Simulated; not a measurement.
# What PBEsol and r²SCAN cost for NaTa24O60

The system is a supercell of composition NaTa24O60. A run at the r²SCAN level (85 atoms, 1×1×1 k mesh) took 8.4 s, on one NVIDIA H100 GPU and 4 threads of an AMD EPYC 7R13 (Zen 3).

Cell: 85 atoms, edges of 13.272, 13.272 and 10.709 Å, angles of 90°, 90° and 50.9°, 17.22 Å³ per atom. Single points with forces, computed with an electronic-structure code. Settings: a 1×1×1 k mesh; spin-polarised; total moment held. Hardware for each run: one NVIDIA H100 GPU and 4 threads of an AMD EPYC 7R13 (Zen 3).

| Method | Basis | Gap (eV) | Largest force (eV/Å) | Net moment (μB) | Wall time | Notes |
| --- | --- | --- | --- | --- | --- | --- |
| PBEsol | PAW (an earlier set), 420 eV | 0.03 | 0.022 | 1.00 | 5.2 s | started from an earlier run |
| r²SCAN | PAW (an earlier set), 500 eV | 0.03 | 0.144 | 1.00 | 8.4 s |  |

No ratio is drawn from the two times, since the runs differ in settings.

Times are wall-clock times, each measured once on a shared host, where other jobs can slow it. Other jobs may have used the GPU too. The program was a development build of December 2026, and later builds may differ in speed. With spin, its times can include a search for a lower state. Gaps lie between the cell's highest filled and lowest empty level on the k mesh. Results belong to these settings; their convergence is not shown here.
